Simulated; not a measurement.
# Timings for CaLa2Te4: PBEsol and r²SCAN

The system is a crystal of composition CaLa2Te4. A relaxation of cell and atoms at the r²SCAN+rVV10 level (7 atoms, 4×4×4 k mesh) finished in 61 s, on 4 threads of an Arm Neoverse V2.

Starting cell: 7 atoms, space group I4/mmm, edges of 6.636 Å, angles of 110.1°, 110.1° and 108.3°, 32.12 Å³ per atom. Relaxation of cell and atoms, run with an electronic-structure code. Settings: plane waves to 500 eV with PAW; a 4×4×4 k mesh; no spin polarisation. r²SCAN+rVV10 took 61 s on 4 threads of an Arm Neoverse V2. Result: relaxed volume 33.30 Å³/atom, no gap.

Starting cell: 7 atoms, space group P1, edges of 6.656, 6.658 and 6.576 Å, angles of 109.6°, 111.3° and 108.2°, 31.75 Å³ per atom. Relaxation of cell and atoms, run with an electronic-structure code. Settings: plane waves to 420 eV with PAW; a 4×4×4 k mesh; no spin polarisation. PBEsol took 1.9 min on 4 threads of an Arm Neoverse V2. Result: relaxed volume 31.79 Å³/atom, no gap.

The r²SCAN+rVV10 run was launched with `dft run input.yaml --threads 4 --pin off --max-ram 4608MiB --backend cpu --events-out ev --progress --plain --runs-dir out`.

Times are wall-clock times, each measured once on a host shared with other jobs, which makes it rough. The program was a development build of December 2026, and later builds may differ in speed. The results hold for the settings shown, and need not be converged.
